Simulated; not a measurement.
# What PBE and B3LYP cost for BN2H7

BN2H7 has 10 atoms, and is taken here as neutral and with spin multiplicity 1. A geometry optimisation at the B3LYP-D4/def2-SVP level (77 basis functions) finished in 29 s, on 1 thread of an Arm Neoverse V2. Every run below took under a minute.

Neighbour distances at the start: B–N 1.41 to 1.48 Å, N–H 1.01 Å, B–H 1.21 Å, H–H 0.72 Å. No bond of normal length joins BN2H5 and H2, which come within 2.27 Å. Geometry optimisation, computed with an electronic-structure code. Settings: def2-SVP (77 functions). B3LYP-D4 took 29 s on 1 thread of an Arm Neoverse V2. Result: energy −138.53085 hartree, dipole 1.54 D.

Neighbour distances at the start: B–N 1.41 to 1.49 Å, N–H 1.02 Å, B–H 1.22 Å, H–H 0.72 Å. No bond of normal length joins BN2H5 and H2, which come within 2.25 Å. Geometry optimisation, run with an electronic-structure code. Settings: def2-SVP (77 functions). PBE-D4 took 32 s on 1 thread of an Arm Neoverse V1. Result: energy −138.32522 hartree, dipole 1.62 D.

The B3LYP-D4 run was launched with `dft run input.yaml --threads 1 --pin off --max-ram 2048MiB --backend cpu --events-out ev --progress --plain --runs-dir out`.

Times are wall-clock times, each measured once on a host shared with other jobs, which makes it rough. The times of the program are those of a development build of December 2026. Unless noted, its times include a search for a lower state from other starts. Results belong to these settings; their convergence is not shown here.
